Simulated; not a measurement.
# The cost of calculations on C6

C6 has 6 atoms, and is taken here with a charge of +1 and with spin multiplicity 2. A run at the CCSD(T)/def2-TZVPP level (186 basis functions) finished in 8.7 min, on 4 threads of an Arm Neoverse V1, building on an earlier run. Every run below took under ten minutes.

Neighbour distances: C–C 1.33 to 1.89 Å. Single points, run with an electronic-structure code. Settings: unrestricted; no search from other starts; started from an earlier run.

| Method | Basis | Energy (hartree) | Correlation energy (hartree) | Wall time | Hardware | Notes |
| --- | --- | --- | --- | --- | --- | --- |
| PBE-D4 | def2-TZVP (186 functions) | −227.68875 | – | 4.5 s | 2 threads, Arm Neoverse V1 |  |
| r²SCAN-D4 | def2-TZVP (186 functions) | −227.83390 | – | 10 s | 2 threads, Arm Neoverse V1 |  |
| PBE0-D4 | def2-TZVP (186 functions) | −227.68006 | – | 6.5 s | 2 threads, Arm Neoverse V1 |  |
| CCSD(T) | def2-TZVPP (186 functions) | −227.43661 | −0.86229 | 8.7 min | 4 threads, Arm Neoverse V1 | 6 frozen orbitals |

No ratio to PBE-D4/def2-TZVP is drawn for r²SCAN-D4/def2-TZVP, PBE0-D4/def2-TZVP or CCSD(T)/def2-TZVPP, because of different hardware or settings or a start from an earlier run. ⟨S²⟩ of the unrestricted determinant reaches 1.99, against 0.75 for a pure spin state. The T1 diagnostic reaches 0.059, so coupled cluster is less dependable here than usual.

The CCSD(T)/def2-TZVPP run was launched with `dft run in.yaml --threads 4 --pin off --events-out ev --progress --plain --max-ram 3916MiB`.

Each time is the wall time of a single run on a host shared with other jobs, which makes it rough. The times of the program are those of a development build of December 2026. The results hold for the settings shown, and need not be converged.
